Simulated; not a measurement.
# CH2NSe at 6 levels of theory: results, times and hardware

CH2NSe has 5 atoms, and is taken here with a charge of −1 and with spin multiplicity 1. A run at the CCSD(T)/def2-TZVPPD level (165 basis functions) took 20 s, on 2 threads of an Arm Neoverse V1.

Neighbour distances: N–Se 1.93 Å, C–N 1.29 Å, N–H 1.01 Å, C–H 1.11 Å. Single points, run with an electronic-structure code. Settings: def2-TZVPPD (165 functions). Each one ran with 2 threads of an Arm Neoverse V1.

| Method | Energy (hartree) | Correlation energy (hartree) | HOMO–LUMO gap (eV) | Wall time | Notes |
| --- | --- | --- | --- | --- | --- |
| PBE-D4 | −2495.15561 | – | – | 2.7 s |  |
| r²SCAN-D4 | −2495.55598 | – | – | 6.0 s |  |
| B3LYP-D4 | −2495.67042 | – | – | 3.4 s |  |
| PBE0-D4 | −2495.22689 | – | 4.31 | 3.1 s |  |
| ωB97M-V | −2495.45286 | – | – | 11 s |  |
| CCSD(T) | −2493.99716 | −0.68589 | – | 20 s | 11 frozen orbitals |

With matching settings and hardware, r²SCAN-D4 took about 2.3 times as long as PBE-D4, ωB97M-V about 4.1 times and CCSD(T) about 7.5 times.

The CCSD(T) run was launched with `dft run in.yaml --threads 2 --pin off --events-out ev --progress --plain --max-ram 4352MiB`.

Each time is the wall time of a single run on a shared host, where other jobs can slow it. The program was a development build of December 2026, and later builds may differ in speed. Unless noted, its times include a search for a lower state from other starts. Results belong to these settings; their convergence is not shown here.
